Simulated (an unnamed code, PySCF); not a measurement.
What CCSD(T) cost for GaBrClF

GaBrClF (SMILES [F][Ga]([Cl])[Br]) has 4 atoms, and is taken here as neutral and with spin multiplicity 1. A run at the CCSD(T)/3-21G level (68 basis functions) finished in 4.2 s in the unnamed code, on 1 thread of an Arm Neoverse N1.

Neighbour distances: Ga–Br 2.25 Å, Ga–Cl 2.11 Å, Ga–F 1.73 Å. Single points, computed with PySCF 2.14.0.

Method  Basis                     Energy (hartree)  Correlation energy (hartree)  HOMO–LUMO gap (eV)  Dipole (D)  Hardware                                                Notes
SVWN5   cc-pVDZ (86 functions)    −5050.47555       –                             4.62                0.99        1 thread, Arm Neoverse V2
TPSS    3-21G (66 functions)      −5034.47294       –                             5.05                0.76        1 thread, Intel Xeon at 2.5 GHz (Skylake/Cascade Lake)  also forces
HF      def2-SVP (96 functions)   −5053.98068       –                             13.73               1.15        1 thread, Intel Xeon at 2.5 GHz (Skylake/Cascade Lake)  also forces
B3LYP   6-31G* (104 functions)    −5058.69637       –                             6.36                0.90        1 thread, Intel Xeon at 2.5 GHz (Skylake/Cascade Lake)  Cartesian functions; also forces
PBE0    def2-SVP (96 functions)   −5057.62956       –                             7.12                1.04        1 thread, Intel Xeon at 2.5 GHz (Skylake/Cascade Lake)  also forces
MP2     STO-3G (50 functions)     −4998.38193       −0.07113                      –                   –           1 thread, Intel Xeon at 2.5 GHz (Skylake/Cascade Lake)  24 frozen orbitals; also forces
CCSD    6-311G** (132 functions)  −5055.54177       −0.82904                      –                   –           1 thread, Intel Xeon at 2.5 GHz (Skylake/Cascade Lake)  24 frozen orbitals

No ratio to SVWN5/cc-pVDZ is drawn for the higher levels, since the runs differ in hardware and settings.

The geometry is the same as above. Single points, run with the unnamed code. Each one ran with 1 thread of an Arm Neoverse N1.

Method     Basis                      Energy (hartree)  Correlation energy (hartree)  HOMO–LUMO gap (eV)  Wall time  Notes
BLYP       cc-pVDZ (86 functions)     −5059.22864       –                             4.63                3.9 s
B97M-V     x2c-SVPall (96 functions)  −5109.61388       –                             –                   17 s
CAM-B3LYP  def2-SVP (96 functions)    −5058.65493       –                             9.43                21 s
MP2        3-21G (68 functions)       −5030.53066       −0.23292                      –                   1.8 s      24 frozen orbitals
CCSD(T)    3-21G (68 functions)       −5030.54736       −0.24962                      –                   4.2 s      24 frozen orbitals

On like hardware and at like settings, CCSD(T)/3-21G took about 2.3 times as long as MP2/3-21G. MP2/3-21G gives 93 % of the correlation energy of CCSD(T)/3-21G.

The CCSD(T)/3-21G run was launched with:
    dft run job.yaml --threads 1 --pin off --max-ram 2610MiB --events-out events.jsonl --progress --plain --runs-dir runs

Times are wall-clock times, each measured once on a host shared with other jobs, which makes it rough. The times of the unnamed code are those of a development build of December 2026. Unless noted, its times include a search for a lower state from other starts. The results hold for the settings shown, and need not be converged.
